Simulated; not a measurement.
# C13H11IO3S at 3 levels of theory: results, times and hardware

C13H11IO3S has 29 atoms, and is taken here with a charge of +1 and with spin multiplicity 2. A run at the PBE0-D4/def2-TZVP level (649 basis functions) needed 12 s, on one NVIDIA H100 GPU and 2 threads of an AMD EPYC 7R13 (Zen 3).

Neighbour distances include: O–I 2.36 Å, C–I 2.14 to 2.16 Å, S–O 1.49 to 1.58 Å, C–S 1.81 Å. Single points, computed with an electronic-structure code. Settings: def2-TZVP (649 functions); unrestricted; no search from other starts; density fitting; core potential. Each one ran with one NVIDIA H100 GPU and 2 threads of an AMD EPYC 7R13 (Zen 3).

| Method | Energy (hartree) | Wall time | Notes |
| --- | --- | --- | --- |
| PBE-D4 | −1422.52174 | 7.5 s | started from an earlier run |
| BHLYP-D4 | −1423.04301 | 8.5 s | started from an earlier run |
| PBE0-D4 | −1422.56912 | 12 s |  |

No ratio to PBE-D4 is drawn for BHLYP-D4 or PBE0-D4, because of different settings or a start from an earlier run.

The PBE0-D4 run was launched with `dft run in.yaml --threads 2 --pin off --events-out ev --progress --plain --max-ram 20480MiB --backend cuda --devices 0, --max-vram 18GiB`.

Each time is the wall time of a single run on a host shared with other jobs, which makes it rough. Other jobs may have used the GPU too. The program was a development build of December 2026, and later builds may differ in speed. Results belong to these settings; their convergence is not shown here.
